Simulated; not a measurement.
# MnBr2 at 3 levels of theory: results, times and hardware

MnBr2 has 3 atoms, and is taken here with a charge of +1 and with spin multiplicity 7, which need not be its ground state. A run at the PBE0-D4/def2-TZVP level (141 basis functions) finished in 51 s, on 4 threads of an Arm Neoverse V2. Every run below took under a minute.

Neighbour distances: Mn–Br 2.34 Å. Single points, run with an electronic-structure code. Settings: def2-TZVP (141 functions); unrestricted; no search from other starts. Each one ran with 4 threads of an Arm Neoverse V2.

| Method | Energy (hartree) | Wall time | Notes |
| --- | --- | --- | --- |
| PBE-D4 | −6298.07903 | 7.5 s | started from an earlier run |
| r²SCAN-D4 | −6299.04055 | 20 s | started from an earlier run |
| PBE0-D4 | −6298.27463 | 51 s |  |

No ratio to PBE-D4 is drawn for r²SCAN-D4 or PBE0-D4, because of different settings or a start from an earlier run.

The PBE0-D4 run was launched with `dft run in.yaml --threads 4 --pin off --events-out ev --progress --plain --max-ram 3916MiB`.

Times are wall-clock times, each measured once on a shared host, where other jobs can slow it. The program was a development build of December 2026, and later builds may differ in speed. Results belong to these settings; their convergence is not shown here.
